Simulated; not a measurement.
# What HF and r²SCAN cost for C4H7BN2

C4H7BN2 (SMILES Bc1nccn1C) has 14 atoms, and is taken here as neutral and with spin multiplicity 1. A run at the r²SCAN-D4/def2-SVP level (133 basis functions) needed 1.9 s, on 2 threads of an Intel Xeon 6975P-C (Granite Rapids). Every run below took under ten seconds.

Neighbour distances include: C–N 1.33 to 1.44 Å, C–C 1.38 Å, B–C 1.52 Å, C–H 1.07 to 1.09 Å. Single points, computed with an electronic-structure code. Each one ran with 2 threads of an Intel Xeon 6975P-C (Granite Rapids).

| Method | Basis | Energy (hartree) | HOMO–LUMO gap (eV) | Wall time | Notes |
| --- | --- | --- | --- | --- | --- |
| r²SCAN-D4 | def2-SVP (133 functions) | −290.58457 | 3.78 | 1.9 s | no search from other starts |
| HF | STO-3G (42 functions) | −285.52458 | – | 0.30 s |  |

No ratio is drawn from the two times, since the runs differ in settings.

The r²SCAN-D4/def2-SVP run was launched with `dft run input.yaml --threads 2 --pin off --max-ram 5220MiB --events-out events.jsonl --progress --plain --runs-dir runs`.

Times are wall-clock times, each measured once on a shared host, where other jobs can slow it. The times of the program are those of a development build of December 2026. Unless noted, its times include a search for a lower state from other starts. The results hold for the settings shown, and need not be converged.
